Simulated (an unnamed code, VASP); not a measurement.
# How long does G₀W₀@PBE take for As?

The system is a crystal of composition As. A run at the G₀W₀@PBE level (4 atoms, 3×3×3 k mesh) finished in 4.4 min in the unnamed code, on 4 threads of an Intel Xeon at 2.5 GHz (Skylake/Cascade Lake).

Cell: 4 atoms, space group Cmce, edges of 5.795, 5.795 and 4.470 Å, angles of 90°, 90° and 143.3°, 22.43 Å³ per atom. Single points, run with the unnamed code. Settings: no spin polarisation.
- PBE (all-electron LAPW; 5×5×4 mesh; also forces and stress): 18 s on 2 threads of an Arm Neoverse V1; gap 0.03 eV, pressure 3.0 GPa, largest force 0.083 eV/Å
- r²SCAN (plane waves to 500 eV with PAW; 6×6×4 mesh; also forces and stress): 10 s on 2 threads of an AMD EPYC (Zen 3); gap 0.28 eV, pressure 1.3 GPa, largest force 0.374 eV/Å
- HSE06 (plane waves to 420 eV with PAW; 6×6×4 mesh; also forces, stress and bands on a path): 2.5 min on one NVIDIA H100 GPU and 2 threads of an AMD EPYC 7R13 (Zen 3); gap 0.09 eV, pressure 0.3 GPa, largest force 0.395 eV/Å
- G₀W₀@PBE (plane waves to 500 eV with PAW; 3×3×3 mesh; 336 empty bands; screening to 220 eV; contour deformation): 4.4 min on 4 threads of an Intel Xeon at 2.5 GHz (Skylake/Cascade Lake); gap 0.86 eV

No ratio to PBE is drawn for r²SCAN, HSE06 or G₀W₀@PBE, since the runs differ in hardware and settings. The 0.86 eV of G₀W₀@PBE is a quasiparticle gap; its starting point has 0.57 eV.

The starting cell is the same as above. Relaxations of cell and atoms, computed with VASP 6.6.1. Settings: plane waves to 600 eV with PAW (As); a 12×12×8 k mesh; no spin polarisation. Each one ran with 2 MPI ranks on an AMD EPYC 9R45 (Zen 5).
- LDA: relaxed volume 21.07 Å³/atom, no gap
- r²SCAN: relaxed volume 24.62 Å³/atom

The cell relaxes to 24.62 Å³ per atom with r²SCAN, against 21.07 with LDA.

The G₀W₀@PBE run was launched with `dft run input.yaml --threads 4 --pin off --max-ram 12288MiB --backend cpu --events-out ev --progress --plain --runs-dir out`.

Each time is the wall time of a single run on a shared host, where other jobs can slow it. Other jobs may have used the GPU too. The unnamed code was a development build of December 2026, and later builds may differ in speed. Gaps are read on the k mesh, which can miss the band edges. The results hold for the settings shown, and need not be converged.
